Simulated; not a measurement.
# How long does MP2 take for Ti2O3?

Ti2O3 has 5 atoms, and is taken here as neutral and with spin multiplicity 3, which need not be its ground state. A run at the MP2/def2-TZVP level (183 basis functions) needed 8.5 s, on 4 threads of an Intel Xeon Platinum 8259CL (Cascade Lake), building on an earlier run. Every run below took under a minute.

Neighbour distances: Ti–Ti 2.60 Å, Ti–O 1.62 to 1.92 Å. Single points, computed with an electronic-structure code. Settings: def2-TZVP (183 functions); unrestricted; no search from other starts; started from an earlier run. Each one ran with 4 threads of an Intel Xeon Platinum 8259CL (Cascade Lake).
- PBE-D4: 5.5 s; energy −1924.24288 hartree
- r²SCAN-D4: 11 s; energy −1924.72712 hartree
- HF: 14 s; energy −1921.62250 hartree
- PBE0-D4: 18 s; energy −1924.21883 hartree
- PBE-QIDH (13 frozen orbitals): 18 s; energy −1923.91641 hartree
- MP2 (13 frozen orbitals): 8.5 s; energy −1923.07732 hartree, correlation energy −1.45479 hartree

No ratio to PBE-D4 is drawn for the higher levels, because of a start from an earlier run.

The MP2 run was launched with `dft run in.yaml --threads 4 --pin off --events-out ev --progress --plain --max-ram 4787MiB`.

Each time is the wall time of a single run on a shared host, where other jobs can slow it. The times of the program are those of a development build of December 2026. Results belong to these settings; their convergence is not shown here.
